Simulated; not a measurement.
# What BLYP and CCSD(T) cost for C10H7I

C10H7I (SMILES Ic1cccc2ccccc12) has 18 atoms, and is taken here as neutral and with spin multiplicity 1. A run at the CCSD(T)/def2-TZVPP level (458 basis functions) needed 55 s, on one NVIDIA H100 GPU and 4 threads of an AMD EPYC 7R13 (Zen 3).

Neighbour distances: C–I 2.09 Å, C–C 1.36 to 1.43 Å, C–H 1.08 Å. Single points, computed with an electronic-structure code. Settings: core potential. Each one ran with one NVIDIA H100 GPU and 4 threads of an AMD EPYC 7R13 (Zen 3).

| Method | Basis | Energy (hartree) | Correlation energy (hartree) | HOMO–LUMO gap (eV) | Dipole (D) | Wall time | Notes |
| --- | --- | --- | --- | --- | --- | --- | --- |
| BLYP-D4 | def2-TZVPP (458 functions) | −682.96901 | – | 3.21 | – | 12 s |  |
| revPBE-D4 | def2-TZVPP (458 functions) | −683.14298 | – | 3.24 | – | 9.5 s |  |
| B97M-V | def2-TZVPP (458 functions) | −683.15203 | – | 3.54 | – | 10 s |  |
| r²SCAN-D4 | def2-TZVPP (458 functions) | −683.03524 | – | 3.48 | 1.72 | 14 s | also forces |
| BHLYP-D4 | def2-TZVPP (458 functions) | −682.87575 | – | 6.56 | – | 7.5 s |  |
| HSE06-D4 | def2-TZVPP (458 functions) | −682.68181 | – | 4.15 | – | 7.0 s |  |
| PBE0-D4 | def2-TZVPP (458 functions) | −682.70608 | – | 4.90 | – | 7.5 s |  |
| B2PLYP | def2-TZVPP (458 functions) | −682.62865 | – | – | – | 7.0 s | 14 frozen orbitals |
| MP2 | def2-QZVPP (862 functions) | −681.90509 | −2.33302 | – | – | 14 s | 14 frozen orbitals |
| RPA@PBE | def2-TZVPP (458 functions) | −682.51234 | −3.05229 | – | – | 15 s | 14 frozen orbitals |
| CCSD(T) | def2-TZVPP (458 functions) | −681.70699 | −2.15145 | – | – | 55 s | 14 frozen orbitals |

No ratio to BLYP-D4/def2-TZVPP is drawn for the higher levels, because of different settings or a GPU on a shared host. A busy host probably lengthened the runs of BLYP-D4/def2-TZVPP, revPBE-D4/def2-TZVPP and r²SCAN-D4/def2-TZVPP.

The CCSD(T)/def2-TZVPP run was launched with `dft run in.yaml --threads 4 --pin off --events-out ev --progress --plain --max-ram 66560MiB --backend cuda --devices 0, --max-vram 37GiB`.

Times are wall-clock times, each measured once on a host shared with other jobs, which makes it rough. Other jobs may have used the GPU too. The times of the program are those of a development build of December 2026. Unless noted, its times include a search for a lower state from other starts. The results hold for the settings shown, and need not be converged.
